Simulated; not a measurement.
What r²SCAN and CCSD(T) cost for CH3AlFK

CH3AlFK has 7 atoms, and is taken here as neutral and with spin multiplicity 1. A run at the CCSD(T)/def2-TZVP level (150 basis functions) needed 29 s, on 2 threads of an Arm Neoverse V1. Every run below took under a minute.

Neighbour distances include: K–Al 3.41 Å, K–C 2.71 Å, Al–F 1.67 Å, Al–C 1.90 Å. Single points, run with an electronic-structure code. Hardware for each run: 2 threads of an Arm Neoverse V1.

Method     Basis                    Energy (hartree)  Wall time  Notes
r²SCAN-D4  def2-SVP (85 functions)  −981.75817        1.9 s      no search from other starts
HF         STO-3G (35 functions)    −969.25856        0.16 s

No ratio is drawn from the two times, since the runs differ in settings.

Another geometry was used too. Neighbour distances include: K–Al 3.72 Å, K–C 2.74 Å, Al–F 1.70 Å, Al–C 1.88 Å. Single point, run with an electronic-structure code. Settings: def2-TZVP (150 functions). CCSD(T) (12 frozen orbitals) took 29 s on 2 threads of an Arm Neoverse V1. Result: energy −980.97118 hartree, correlation energy −0.72696 hartree.

The CCSD(T)/def2-TZVP run was launched with:
    dft run input.yaml --threads 2 --pin off --max-ram 4350MiB --events-out events.jsonl --progress --plain --runs-dir runs

Times are wall-clock times, each measured once on a shared host, where other jobs can slow it. The program was a development build of December 2026, and later builds may differ in speed. Unless noted, its times include a search for a lower state from other starts. Results belong to these settings; their convergence is not shown here.
